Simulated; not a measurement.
# CHAlNSe: results and run times by method

CHAlNSe (SMILES [NH+]#[C][Al+][Se-]) has 5 atoms, and is taken here with a charge of +1 and with spin multiplicity 1. A run at the r²SCAN-D4/def2-SVP level (83 basis functions) finished in 1.1 s, on 1 thread of an Intel Xeon 6975P-C (Granite Rapids). Every run below took under ten seconds.

Neighbour distances: Al–Se 2.19 Å, Al–C 2.08 Å, C–N 1.16 Å, N–H 1.00 Å. Single points, computed with an electronic-structure code. Each run used 1 thread of an Intel Xeon 6975P-C (Granite Rapids).

| Method | Basis | Energy (hartree) | HOMO–LUMO gap (eV) | Wall time | Notes |
| --- | --- | --- | --- | --- | --- |
| r²SCAN-D4 | def2-SVP (83 functions) | −2736.62374 | 1.77 | 1.1 s | no search from other starts |
| HF | STO-3G (38 functions) | −2704.08211 | – | 0.18 s |  |

No cost ratio is given, since the runs differ in settings.

The r²SCAN-D4/def2-SVP run was launched with `dft run input.yaml --threads 1 --pin off --max-ram 2610MiB --events-out events.jsonl --progress --plain --runs-dir runs`.

Times are wall-clock times, each measured once on a host shared with other jobs, which makes it rough. The times of the program are those of a development build of December 2026. Unless noted, its times include a search for a lower state from other starts. Results belong to these settings; their convergence is not shown here.
